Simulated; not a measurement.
The cost of calculations on Si2NF2

Si2NF2 (SMILES F[Si][N+]#[Si]F) has 5 atoms, and is taken here with a charge of +1 and with spin multiplicity 3, which need not be its ground state. A run at the CCSD(T)/def2-SVP level (78 basis functions) finished in 9.3 s, on 1 thread of an Intel Xeon 6975P-C (Granite Rapids). Every run below took under ten seconds.

Neighbour distances: Si–F 1.59 Å, Si–N 1.63 Å. Single points, run with an electronic-structure code. Settings: unrestricted. Each run used 1 thread of an Intel Xeon 6975P-C (Granite Rapids).

Method   Basis                       Energy (hartree)  Correlation energy (hartree)  Wall time  Notes
MP2      def2-TZVPP (177 functions)  −831.96996        −0.84398                      6.3 s      13 frozen orbitals
CCSD(T)  def2-SVP (78 functions)     −831.25802        −0.68336                      9.3 s      13 frozen orbitals

No cost ratio is given, since the runs differ in settings.

The CCSD(T)/def2-SVP run was launched with:
    dft run input.yaml --threads 1 --pin off --max-ram 2610MiB --events-out events.jsonl --progress --plain --runs-dir runs

Each time is the wall time of a single run on a shared host, where other jobs can slow it. The times of the program are those of a development build of December 2026. Unless noted, its times include a search for a lower state from other starts. The results hold for the settings shown, and need not be converged.
